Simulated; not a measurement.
# Cd4Te3Se: results and run times by method

The system is a crystal of composition Cd4Te3Se. A run at the HSE06 level (8 atoms, 4×2×2 k mesh) finished in 3.1 min, on 4 threads of an Arm Neoverse V2. Every run below took under five minutes.

Cell: 8 atoms, space group Pmm2, edges of 4.567, 9.136 and 6.434 Å, angles of 90°, 33.55 Å³ per atom. Single points with forces, stress and bands on a path, run with an electronic-structure code. Settings: no spin polarisation. Each one ran with 4 threads of an Arm Neoverse V2.

| Method | Basis | k mesh | Gap (eV) | Pressure (GPa) | Largest force (eV/Å) | Wall time |
| --- | --- | --- | --- | --- | --- | --- |
| PBE | PAW, 420 eV | 6×4×4 | 0.51 | 1.1 | 0.017 | 45 s |
| r²SCAN | PAW, 500 eV | 6×4×4 | 0.98 | 0.0 | 0.003 | 40 s |
| HSE06 | PAW, 420 eV | 4×2×2 | 1.36 | 0.2 | 0.027 | 3.1 min |
| PBE0 | PAW, 420 eV | 4×2×2 | 1.98 | 0.1 | 0.029 | 3.0 min |

No ratio to PBE is drawn for r²SCAN, HSE06 or PBE0, since the runs differ in settings.

Starting cell: 8 atoms, space group Pmm2, edges of 4.610, 9.219 and 6.498 Å, angles of 90°, 34.52 Å³ per atom. Relaxation of cell and atoms, run with an electronic-structure code. Settings: plane waves to 500 eV with PAW; a 6×4×4 k mesh; no spin polarisation. r²SCAN took 2.2 min on 4 threads of an Arm Neoverse V2. Result: relaxed volume 33.55 Å³/atom, gap 0.98 eV.

The HSE06 run was launched with `dft run input.yaml --threads 4 --pin off --max-ram 5529MiB --backend cpu --events-out ev --progress --plain --runs-dir out`.

Times are wall-clock times, each measured once on a host shared with other jobs, which makes it rough. The program was a development build of December 2026, and later builds may differ in speed. Gaps are read on the k mesh, which can miss the band edges. Results belong to these settings; their convergence is not shown here.
